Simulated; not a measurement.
# CHBCu at 3 levels of theory: results, times and hardware

CHBCu (SMILES B=[C+][Cu]) has 4 atoms, and is taken here with a charge of +1 and with spin multiplicity 1. A run at the PBE0/def2-TZVPD level (131 basis functions) finished in 1.1 s, on 2 threads of an Intel Xeon 6975P-C (Granite Rapids). Every run below took under ten seconds.

Neighbour distances: Cu–C 1.87 Å, B–C 1.41 Å, B–H 1.15 Å. Single points, run with an electronic-structure code. Each one ran with 2 threads of an Intel Xeon 6975P-C (Granite Rapids).
- r²SCAN-D4 (def2-SVP, 64 functions; no search from other starts): 4.5 s; energy −1703.26385 hartree
- HF (STO-3G, 29 functions): 1.1 s; energy −1682.26069 hartree

No ratio is drawn from the two times, since the runs differ in settings.

Another geometry was used too. Neighbour distances: Cu–C 1.84 Å, B–C 1.42 Å, B–H 1.17 Å. Single point, run with an electronic-structure code. Settings: def2-TZVPD (131 functions). PBE0 took 1.1 s on 2 threads of an Intel Xeon 6975P-C (Granite Rapids). Result: energy −1703.29848 hartree.

The PBE0/def2-TZVPD run was launched with `dft run input.yaml --threads 2 --pin off --max-ram 4350MiB --events-out events.jsonl --progress --plain --runs-dir runs`.

Each time is the wall time of a single run on a host shared with other jobs, which makes it rough. The program was a development build of December 2026, and later builds may differ in speed. Unless noted, its times include a search for a lower state from other starts. The results hold for the settings shown, and need not be converged.
